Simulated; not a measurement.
# How long does r²SCAN take for Nb5Ga12N17?

The system is an interface cell of composition Nb5Ga12N17. A run at the r²SCAN level (34 atoms, 12×12×1 k mesh) needed 2.8 min, on 4 threads of an Intel Xeon at 2.7 GHz.

Cell: 34 atoms, edges of 3.190, 3.190 and 43.682 Å, angles of 90°, 90° and 120°. Single points with DOS, run with an electronic-structure code. Settings: a 12×12×1 k mesh; no spin polarisation. Each one ran with 4 threads of an Intel Xeon at 2.7 GHz.
- PBE (plane waves to 420 eV with PAW): 48 s; no gap
- r²SCAN (plane waves to 500 eV with PAW): 2.8 min; no gap

No ratio is drawn from the two times, since the runs differ in settings.

The r²SCAN run was launched with `dft run input.yaml --threads 4 --pin off --max-ram 11776MiB --backend cpu --events-out ev --progress --plain --runs-dir out`.

Times are wall-clock times, each measured once on a shared host, where other jobs can slow it. The times of the program are those of a development build of December 2026. The results hold for the settings shown, and need not be converged.
